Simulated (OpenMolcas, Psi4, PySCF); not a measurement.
# Timings for C3H7F: PBE, CCSD(T) and more

C3H7F (SMILES CCCF) has 11 atoms, and is taken here as neutral and with spin multiplicity 3, which need not be its ground state. A run at the CCSD(T)/6-31G* level (70 basis functions) needed 2.3 min in Psi4, on 1 thread of an Intel Xeon Platinum 8259CL (Cascade Lake).

Neighbour distances: C–F 1.39 Å, C–C 1.51 to 1.52 Å, C–H 1.09 to 1.10 Å. Single points, computed with Psi4 1.11. Settings: 6-31G* (70 functions); unrestricted.

| Method | Energy (hartree) | Correlation energy (hartree) | Dipole (D) | Wall time | Hardware | Notes |
| --- | --- | --- | --- | --- | --- | --- |
| PBE | −217.75429 | – | 0.15 | 60 s | 1 thread, AMD EPYC 7R43 (Zen 3) | also forces |
| r²SCAN | −217.88605 | – | 0.61 | 2.4 min | 1 thread, Intel Xeon Platinum 8488C (Sapphire Rapids) |  |
| HF | −216.69412 | – | 1.19 | 7.2 s | 1 thread, Intel Xeon Platinum 8259CL (Cascade Lake) | also forces |
| B3LYP | −218.00543 | – | 0.38 | 88 s | 1 thread, Intel Xeon Platinum 8488C (Sapphire Rapids) | also forces |
| PBE0 | −217.75672 | – | 0.57 | 86 s | 1 thread, Intel Xeon Platinum 8488C (Sapphire Rapids) | also forces |
| ωB97M-V | −217.88556 | – | 0.64 | 13 min | 1 thread, AMD EPYC 9R45 (Zen 5) |  |
| DSD-PBEP86 | −217.50259 | – | – | 41 s | 1 thread, Intel Xeon 6975P-C (Granite Rapids) | 4 frozen orbitals; density fitting for correlation |
| MP2 | −217.27346 | −0.57934 | – | 6.9 s | 1 thread, Intel Xeon Platinum 8259CL (Cascade Lake) | 4 frozen orbitals |
| MP3 | −217.29897 | −0.60485 | – | 8.1 s | 1 thread, Intel Xeon 6975P-C (Granite Rapids) | 4 frozen orbitals |
| CCSD | −217.31363 | −0.61952 | – | 92 s | 1 thread, Intel Xeon Platinum 8259CL (Cascade Lake) | 4 frozen orbitals |
| CCSD(T) | −217.33352 | −0.63940 | – | 2.3 min | 1 thread, Intel Xeon Platinum 8259CL (Cascade Lake) | 4 frozen orbitals |

At the same numerical settings on the same kind of machine, CCSD(T) took about 20 times as long as MP2. No ratio to MP2 is drawn for MP3, since the runs differ in hardware. MP2 gives 91 % of the correlation energy of CCSD(T).

The geometry is the same as above. Single points, computed with OpenMolcas 26.06. Settings: 6-31G* (70 functions); unrestricted. Hardware for each run: 1 thread of an Arm Neoverse V2.

| Method | Energy (hartree) | Dipole (D) |
| --- | --- | --- |
| PBE | −217.75429 | 0.15 |
| M06-L | −217.96985 | 0.45 |
| B3LYP | −218.00784 | 0.49 |

The geometry is the same as above. Single points, run with PySCF 2.14.0. Settings: 6-31G* (70 functions); unrestricted. Each run used 1 thread of an Arm Neoverse V1.

| Method | Energy (hartree) | Correlation energy (hartree) | Dipole (D) | Notes |
| --- | --- | --- | --- | --- |
| revPBE | −217.94871 | – | 0.11 |  |
| TPSS | −218.04562 | – | 0.26 |  |
| B3LYP | −218.00543 | – | 0.38 |  |
| CCSD(T) | −217.32990 | −0.61130 | – | 4 frozen orbitals |

The T1 diagnostic reaches 0.056, so coupled cluster is less dependable here than usual.

The CCSD(T) (Psi4) run was launched with `python calc.py`.

Each time is the wall time of a single run on a host shared with other jobs, which makes it rough. Results belong to these settings; their convergence is not shown here.
